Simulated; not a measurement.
# What r²SCAN and CCSD(T) cost for C3H7FSeSi

C3H7FSeSi (SMILES C=C(CF)[SiH2][SeH]) has 13 atoms, and is taken here as neutral and with spin multiplicity 1. A run at the CCSD(T)/def2-SVP level (141 basis functions) needed 26 s, on 4 threads of an Arm Neoverse V1. Every run below took under a minute.

Neighbour distances include: Si–Se 2.31 Å, Si–C 1.90 Å, C–F 1.39 Å, C–C 1.34 to 1.51 Å. Single points, run with an electronic-structure code. Each run used 4 threads of an Arm Neoverse V1.
- MP2 (def2-TZVPP, 312 functions; 18 frozen orbitals): 11 s; energy −2907.13161 hartree, correlation energy −1.13660 hartree
- CCSD(T) (def2-SVP, 141 functions; 18 frozen orbitals): 26 s; energy −2906.34634 hartree, correlation energy −1.00600 hartree

No ratio is drawn from the two times, since the runs differ in settings.

Another geometry was used too. Neighbour distances include: Si–Se 2.29 Å, Si–C 1.89 Å, C–F 1.38 Å, C–C 1.32 to 1.50 Å. Single point, run with an electronic-structure code. Settings: def2-SVP (141 functions); no search from other starts. r²SCAN-D4 took 1.9 s on 4 threads of an Arm Neoverse V1. Result: energy −2908.71646 hartree.

The CCSD(T)/def2-SVP run was launched with `dft run input.yaml --threads 4 --pin off --max-ram 7830MiB --events-out events.jsonl --progress --plain --runs-dir runs`.

Times are wall-clock times, each measured once on a host shared with other jobs, which makes it rough. The times of the program are those of a development build of December 2026. Unless noted, its times include a search for a lower state from other starts. Results belong to these settings; their convergence is not shown here.
